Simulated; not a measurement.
NaBTe2 at 4 levels of theory: results, times and hardware

The system is a crystal of composition NaBTe2. A run at the HSE06 level (8 atoms, 4×4×4 k mesh) needed 75 s, on one NVIDIA H100 GPU and 2 threads of an AMD EPYC 7R13 (Zen 3). Every run below took under five minutes.

Cell: 8 atoms, space group I-42d, edges of 6.578 Å, angles of 117.8°, 117.8° and 93.8°, 25.92 Å³ per atom. Single points with forces, stress and bands on a path, computed with an electronic-structure code. Settings: no spin polarisation.

Method  Basis        k mesh  Gap (eV)  Pressure (GPa)  Largest force (eV/Å)  Wall time  Hardware
PBE     PAW, 420 eV  6×6×6   1.45      0.6             0.002                 26 s       2 threads, AMD EPYC 7R13 (Zen 3)
r²SCAN  PAW, 500 eV  6×6×6   1.65      0.0             0.000                 26 s       2 threads, AMD EPYC 7R13 (Zen 3)
HSE06   PAW, 420 eV  4×4×4   2.19      −0.7            0.129                 75 s       1 × NVIDIA H100 + 2 threads, AMD EPYC 7R13 (Zen 3)
PBE0    PAW, 420 eV  4×4×4   2.85      −0.7            0.128                 1.9 min    1 × NVIDIA H100 + 2 threads, AMD EPYC 7R13 (Zen 3)

No ratio to PBE is drawn for r²SCAN, HSE06 or PBE0, since the runs differ in hardware or settings. A busy host probably lengthened the runs of PBE, r²SCAN and HSE06.

Starting cell: 8 atoms, space group I-42d, edges of 6.615 Å, angles of 118°, 118° and 93.6°, 26.32 Å³ per atom. Relaxation of cell and atoms, run with an electronic-structure code. Settings: plane waves to 500 eV with PAW; a 6×6×6 k mesh; no spin polarisation. r²SCAN took 80 s on 2 threads of an AMD EPYC 7R13 (Zen 3). Result: relaxed volume 25.92 Å³/atom, gap 1.65 eV.

A busy host probably lengthened the run of r²SCAN.

The r²SCAN (relaxation) run was launched with:
    dft run input.yaml --threads 2 --pin off --max-ram 20275MiB --backend cpu --events-out ev --progress --plain --runs-dir out

Each time is the wall time of a single run on a shared host, where other jobs can slow it. Other jobs may have used the GPU too. The times of the program are those of a development build of December 2026. Gaps are read on the k mesh, which can miss the band edges. The results hold for the settings shown, and need not be converged.
